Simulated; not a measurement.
# Timings for CHF2SeSi: HF and r²SCAN

CHF2SeSi (SMILES F[Si](F)=[C][SeH]) has 6 atoms, and is taken here as neutral and with spin multiplicity 2. A run at the r²SCAN-D4/def2-SVP level (97 basis functions) needed 3.3 s, on 2 threads of an Intel Xeon Platinum 8259CL (Cascade Lake).

Neighbour distances: C–Se 1.85 Å, Si–F 1.59 to 1.60 Å, Si–C 1.77 Å, Se–H 1.46 Å. Single points, run with an electronic-structure code. Settings: unrestricted. Each run used 2 threads of an Intel Xeon Platinum 8259CL (Cascade Lake).

| Method | Basis | Energy (hartree) | Wall time | Notes |
| --- | --- | --- | --- | --- |
| r²SCAN-D4 | def2-SVP (97 functions) | −2928.71024 | 3.3 s | no search from other starts |
| HF | STO-3G (43 functions) | −2893.07527 | 2.7 s |  |

No cost ratio is given, since the runs differ in settings. ⟨S²⟩ of the unrestricted determinant reaches 1.42, against 0.75 for a pure spin state.

The r²SCAN-D4/def2-SVP run was launched with `dft run input.yaml --threads 2 --pin off --max-ram 4350MiB --events-out events.jsonl --progress --plain --runs-dir runs`.

Each time is the wall time of a single run on a host shared with other jobs, which makes it rough. The times of the program are those of a development build of December 2026. Unless noted, its times include a search for a lower state from other starts. The results hold for the settings shown, and need not be converged.
